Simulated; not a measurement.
MgH12O6: results and run times by method

MgH12O6 has 19 atoms, and is taken here with a charge of +3 and with spin multiplicity 2. A run at the B2PLYP/def2-TZVPP level took 3.5 min, on 8 threads of an Intel Xeon at 2.5 GHz (Skylake/Cascade Lake).

Neighbour distances: Mg–O 2.08 Å, O–H 0.96 Å. Single points, run with an electronic-structure code. Settings: def2-TZVPP; unrestricted. Each run used 8 threads of an Intel Xeon at 2.5 GHz (Skylake/Cascade Lake).

Method     Energy (hartree)  Wall time  Notes
PBE-D4     −657.20810        2.4 min
r²SCAN-D4  −657.56767        2.7 min
B3LYP-D4   −657.83789        2.6 min
PBE0-D4    −657.19988        4.4 min
ωB97M-V    −657.58893        7.6 min
B2PLYP     −657.40139        3.5 min    7 frozen orbitals

No ratio to PBE-D4 is drawn for the higher levels, because of searches for a lower state.

The B2PLYP run was launched with:
    dft run input.yaml --threads 8 --pin off --max-ram 22528MiB --backend cpu --events-out ev --progress --plain --runs-dir out

Each time is the wall time of a single run on a host shared with other jobs, which makes it rough. The program was a development build of December 2026, and later builds may differ in speed. Unless noted, its times include a search for a lower state from other starts. Results belong to these settings; their convergence is not shown here.
